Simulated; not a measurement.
# What r²SCAN and CCSD(T) cost for AlBSiH2

AlBSiH2 has 5 atoms, and is taken here with a charge of +1 and with spin multiplicity 2. A run at the CCSD(T)/def2-TZVP level (117 basis functions) took 21 s, on 1 thread of an Arm Neoverse V2. Every run below took under a minute.

Neighbour distances: Al–Si 2.63 Å, B–Si 1.87 Å, Al–B 2.47 Å, B–H 1.18 to 1.31 Å. Single points, run with an electronic-structure code. Settings: unrestricted. Each one ran with 1 thread of an Arm Neoverse V2.
- PBE0 (def2-TZVPD, 141 functions; also forces): 8.7 s; energy −557.35469 hartree
- CCSD(T) (def2-TZVP, 117 functions; 11 frozen orbitals): 21 s; energy −556.66061 hartree, correlation energy −0.28604 hartree

No ratio is drawn from the two times, since the runs differ in settings.

Another geometry was used too. Neighbour distances: Al–Si 2.50 Å, B–Si 1.97 Å, Al–B 2.28 Å, B–H 1.18 Å. Single point, computed with an electronic-structure code. Settings: def2-SVP (60 functions); unrestricted; no search from other starts. r²SCAN-D4 took 3.6 s on 1 thread of an Arm Neoverse V2. Result: energy −557.31855 hartree.

The CCSD(T)/def2-TZVP run was launched with `dft run input.yaml --threads 1 --pin off --max-ram 2610MiB --events-out events.jsonl --progress --plain --runs-dir runs`.

Each time is the wall time of a single run on a shared host, where other jobs can slow it. The program was a development build of December 2026, and later builds may differ in speed. Unless noted, its times include a search for a lower state from other starts. Results belong to these settings; their convergence is not shown here.
